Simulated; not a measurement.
# PtAu at 4 levels of theory: results, times and hardware

The system is a crystal of composition PtAu. A relaxation of cell and atoms at the B3LYP level (2 atoms, 6×6×6 k mesh) took 73 s, on one NVIDIA H100 GPU and 2 threads of an AMD EPYC 7R13 (Zen 3). Every run below took under five minutes.

Starting cell: 2 atoms, space group R-3m, edges of 5.024 Å, angles of 32.6°, 16.36 Å³ per atom. Relaxations of cell and atoms, run with an electronic-structure code. Settings: plane waves to 420 eV with PAW; no spin polarisation.
- PBE (17×17×17 mesh): 47 s on 2 threads of an Arm Neoverse V1; relaxed volume 16.69 Å³/atom, no gap
- HF (6×6×6 mesh): 84 s on one NVIDIA H100 GPU and 2 threads of an AMD EPYC 7R13 (Zen 3); relaxed volume 17.78 Å³/atom, no gap
- B3LYP (6×6×6 mesh): 73 s on one NVIDIA H100 GPU and 2 threads of an AMD EPYC 7R13 (Zen 3); relaxed volume 17.27 Å³/atom, no gap
- HSE06 (6×6×6 mesh; also fields on a grid): 56 s on one NVIDIA H100 GPU and 2 threads of an AMD EPYC 7R13 (Zen 3); relaxed volume 16.19 Å³/atom, no gap

No ratio to PBE is drawn for B3LYP or HSE06, since the runs differ in hardware and settings.

Each time is the wall time of a single run on a shared host, where other jobs can slow it. Other jobs may have used the GPU too. The program was a development build of December 2026, and later builds may differ in speed. The results hold for the settings shown, and need not be converged.
